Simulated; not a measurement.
# What r²SCAN and CCSD(T) cost for LiSiNH2O

LiSiNH2O has 6 atoms, and is taken here as neutral and with spin multiplicity 1. A run at the CCSD(T)/def2-TZVPP level (151 basis functions) finished in 25 s, on 1 thread of an Arm Neoverse V2. Every run below took under a minute.

Neighbour distances include: Si–O 1.75 Å, Si–N 1.66 Å, Li–Si 2.55 Å, Li–O 1.87 Å. Single points, run with an electronic-structure code. Hardware for each run: 1 thread of an Arm Neoverse V2.

| Method | Basis | Energy (hartree) | Wall time | Notes |
| --- | --- | --- | --- | --- |
| r²SCAN-D4 | def2-SVP (65 functions) | −427.98226 | 1.6 s | no search from other starts |
| HF | STO-3G (26 functions) | −421.76403 | 0.10 s |  |

No ratio is drawn from the two times, since the runs differ in settings.

Another geometry was used too. Neighbour distances include: Si–O 1.80 Å, Si–N 1.67 Å, Li–Si 2.55 Å, Li–O 1.83 Å. Single point, computed with an electronic-structure code. Settings: def2-TZVPP (151 functions). CCSD(T) (7 frozen orbitals) took 25 s on 1 thread of an Arm Neoverse V2. Result: energy −427.66135 hartree, correlation energy −0.64685 hartree.

The CCSD(T)/def2-TZVPP run was launched with `dft run input.yaml --threads 1 --pin off --max-ram 2610MiB --events-out events.jsonl --progress --plain --runs-dir runs`.

Each time is the wall time of a single run on a shared host, where other jobs can slow it. The times of the program are those of a development build of December 2026. Unless noted, its times include a search for a lower state from other starts. Results belong to these settings; their convergence is not shown here.
